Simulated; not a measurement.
# C3H5AlO at 2 levels of theory: results, times and hardware

C3H5AlO has 10 atoms, and is taken here as neutral and with spin multiplicity 3, which need not be its ground state. A run at the PBE0-DH/x2c-TZVPPall level (236 basis functions) finished in 41 s, on 2 threads of an AMD EPYC 7B13 (Zen 3). Every run below took under a minute.

Neighbour distances include: Al–O 1.77 Å, Al–C 1.88 to 2.16 Å, C–O 1.38 Å, C–C 1.36 to 1.48 Å. Single points with forces, computed with an electronic-structure code. Settings: unrestricted. Hardware for each run: 2 threads of an AMD EPYC 7B13 (Zen 3).

| Method | Basis | Energy (hartree) | Dipole (D) | Wall time | Notes |
| --- | --- | --- | --- | --- | --- |
| HSE06 | aug-pcseg-2 (349 functions) | −434.58934 | 2.53 | 25 s |  |
| PBE0-DH | x2c-TZVPPall (236 functions) | −435.11249 | – | 41 s | 9 frozen orbitals |

No ratio is drawn from the two times, since the runs differ in settings.

The PBE0-DH/x2c-TZVPPall run was launched with `dft run in.yaml --threads 2 --pin off --events-out ev --progress --plain --max-ram 4352MiB`.

Times are wall-clock times, each measured once on a shared host, where other jobs can slow it. The times of the program are those of a development build of December 2026. Unless noted, its times include a search for a lower state from other starts. Results belong to these settings; their convergence is not shown here.
